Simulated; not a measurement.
# Timings for C5H4F3O: HF and r²SCAN

C5H4F3O (SMILES CC(C#[O+])C(F)=C(F)F) has 13 atoms, and is taken here with a charge of +1 and with spin multiplicity 1. A run at the r²SCAN-D4/def2-SVP level (146 basis functions) needed 2.1 s, on 4 threads of an Arm Neoverse V1.

Neighbour distances: C–F 1.30 to 1.33 Å, C–O 1.11 Å, C–C 1.34 to 1.56 Å, C–H 1.09 to 1.10 Å. Single points, computed with an electronic-structure code. Each run used 4 threads of an Arm Neoverse V1.

| Method | Basis | Energy (hartree) | Wall time | Notes |
| --- | --- | --- | --- | --- |
| r²SCAN-D4 | def2-SVP (146 functions) | −566.62491 | 2.1 s | no search from other starts |
| HF | STO-3G (49 functions) | −557.02148 | 0.22 s |  |

No ratio is drawn from the two times, since the runs differ in settings.

The r²SCAN-D4/def2-SVP run was launched with `dft run input.yaml --threads 4 --pin off --max-ram 7830MiB --events-out events.jsonl --progress --plain --runs-dir runs`.

Times are wall-clock times, each measured once on a host shared with other jobs, which makes it rough. The times of the program are those of a development build of December 2026. Unless noted, its times include a search for a lower state from other starts. The results hold for the settings shown, and need not be converged.
